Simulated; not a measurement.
# What r²SCAN and CCSD(T) cost for C2H7Sn

C2H7Sn (SMILES C[CH2][SnH2-]) has 10 atoms, and is taken here with a charge of −1 and with spin multiplicity 1. A run at the CCSD(T)/def2-SVPD level (128 basis functions) needed 21 s, on 2 threads of an Arm Neoverse V1. Every run below took under a minute.

Neighbour distances: Sn–C 2.27 Å, C–C 1.52 Å, Sn–H 1.81 Å, C–H 1.10 to 1.11 Å. Single points, run with an electronic-structure code. Settings: core potential. Hardware for each run: 2 threads of an Arm Neoverse V1.
- PBE0 (def2-TZVPD, 193 functions; also forces): 5.4 s; energy −294.66138 hartree, HOMO–LUMO gap 4.03 eV
- MP2 (def2-TZVPPD, 249 functions; 6 frozen orbitals): 6.3 s; energy −293.88628 hartree, correlation energy −0.71661 hartree
- CCSD(T) (def2-SVPD, 128 functions; 6 frozen orbitals): 21 s; energy −293.59316 hartree, correlation energy −0.51713 hartree

No ratio to PBE0/def2-TZVPD is drawn for MP2/def2-TZVPPD or CCSD(T)/def2-SVPD, since the runs differ in settings.

Another geometry was used too. Neighbour distances: Sn–C 2.29 Å, C–C 1.52 Å, Sn–H 1.83 Å, C–H 1.09 to 1.10 Å. Single point, computed with an electronic-structure code. Settings: def2-SVPD (128 functions); no search from other starts; core potential. r²SCAN-D4 took 2.3 s on 2 threads of an Arm Neoverse V1. Result: energy −294.69271 hartree.

The CCSD(T)/def2-SVPD run was launched with `dft run input.yaml --threads 2 --pin off --max-ram 4350MiB --events-out events.jsonl --progress --plain --runs-dir runs`.

Times are wall-clock times, each measured once on a shared host, where other jobs can slow it. The times of the program are those of a development build of December 2026. Unless noted, its times include a search for a lower state from other starts. Results belong to these settings; their convergence is not shown here.
